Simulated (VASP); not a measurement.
# KCrN3: results and run times by method

The system is a crystal of composition KCrN3. A run at the r²SCAN level (10 atoms, 4×4×4 k mesh) took 28 min in VASP, with 1 MPI rank on an AMD EPYC (Zen 5).

Cell: 10 atoms, space group C2/m, edges of 5.747, 5.767 and 5.767 Å, angles of 94.1°, 62.2° and 62.2°, 13.90 Å³ per atom. Single points with forces and stress, computed with VASP 6.6.1. Settings: a 4×4×4 k mesh; no spin polarisation.
- PBEsol (plane waves to 600 eV with PAW (Cr_pv, K_sv, N); also fields on a grid): 4.9 min with 1 MPI rank on an Intel Xeon (Emerald Rapids); no gap, pressure −23.4 GPa, largest force 1.304 eV/Å
- r²SCAN (plane waves to 660 eV with PAW (Cr_pv, K_sv, N); symmetry off): 28 min with 1 MPI rank on an AMD EPYC (Zen 5); no gap, pressure −22.4 GPa, largest force 1.378 eV/Å

No ratio is drawn from the two times, since the runs differ in hardware and settings. The forces show that the atoms are well away from equilibrium. The time of r²SCAN includes a first step with PBE, which took 7.2 min.

Each step of the r²SCAN run was launched with `mpirun -np 1 vasp_std > vasp.out`.

Times are wall-clock times, each measured once on a host shared with other jobs, which makes it rough. Results belong to these settings; their convergence is not shown here.
